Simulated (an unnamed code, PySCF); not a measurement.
# C3H6O2: results and run times by method

C3H6O2 has 11 atoms, and is taken here with a charge of +1 and with spin multiplicity 2.

Neighbour distances: C–O 1.39 to 1.41 Å, C–C 1.53 Å, C–H 1.10 to 1.11 Å. Single points, run with PySCF 2.14.0 (with in-house routines). Settings: unrestricted; density fitting.
- PBE-D3(BJ) (def2-TZVP, 191 functions): 94 s on 1 thread of an Arm Neoverse V1; energy −267.80102 hartree
- TPSS-D3(BJ) (ma-def2-SVP, 120 functions): 93 s on 1 thread of an Intel Xeon Platinum 8259CL (Cascade Lake); energy −267.85889 hartree
- HF (def2-TZVP, 191 functions): 9.4 s on 1 thread of an Arm Neoverse V1; energy −266.56958 hartree
- PBE0-D3(BJ) (def2-TZVP, 191 functions): 57 s on 1 thread of an Arm Neoverse V1; energy −267.80014 hartree

With matching settings and hardware, PBE0-D3(BJ)/def2-TZVP took about 0.61 times as long as PBE-D3(BJ)/def2-TZVP. A ratio under one can come from fewer iterations or a quieter host. No ratio to PBE-D3(BJ)/def2-TZVP is drawn for TPSS-D3(BJ)/ma-def2-SVP, since the runs differ in hardware and settings.

Another geometry was used too. Neighbour distances: C–O 1.40 to 1.42 Å, C–C 1.54 Å, C–H 1.09 to 1.10 Å. Single point, run with the unnamed code. Settings: def2-mTZVP (123 functions); unrestricted; PBE0-DH (5 frozen orbitals). Result: energy −267.73683 hartree.

The PBE0-DH/def2-mTZVP run was launched with `dft run in.yaml --threads 4 --pin off --events-out ev --progress --plain --max-ram 10444MiB`.

Each time is the wall time of a single run on a shared host, where other jobs can slow it. The results hold for the settings shown, and need not be converged.
